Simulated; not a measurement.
# What HF and r²SCAN cost for C2H2AlLiO

C2H2AlLiO (SMILES [Li][C]#C[O][AlH2]) has 7 atoms, and is taken here as neutral and with spin multiplicity 1. A run at the r²SCAN-D4/def2-SVP level (79 basis functions) took 2.1 s, on 2 threads of an Intel Xeon at 2.5 GHz (Skylake/Cascade Lake). Every run below took under ten seconds.

Neighbour distances include: Al–O 1.64 Å, C–O 1.31 Å, C–C 1.21 Å, Li–C 1.84 Å. Single points, run with an electronic-structure code. Hardware for each run: 2 threads of an Intel Xeon at 2.5 GHz (Skylake/Cascade Lake).

| Method | Basis | Energy (hartree) | HOMO–LUMO gap (eV) | Wall time | Notes |
| --- | --- | --- | --- | --- | --- |
| r²SCAN-D4 | def2-SVP (79 functions) | −402.22000 | 3.38 | 2.1 s | no search from other starts |
| HF | STO-3G (31 functions) | −396.09875 | – | 0.33 s |  |

No cost ratio is given, since the runs differ in settings.

The r²SCAN-D4/def2-SVP run was launched with `dft run input.yaml --threads 2 --pin off --max-ram 4350MiB --events-out events.jsonl --progress --plain --runs-dir runs`.

Each time is the wall time of a single run on a host shared with other jobs, which makes it rough. The times of the program are those of a development build of December 2026. Unless noted, its times include a search for a lower state from other starts. The results hold for the settings shown, and need not be converged.
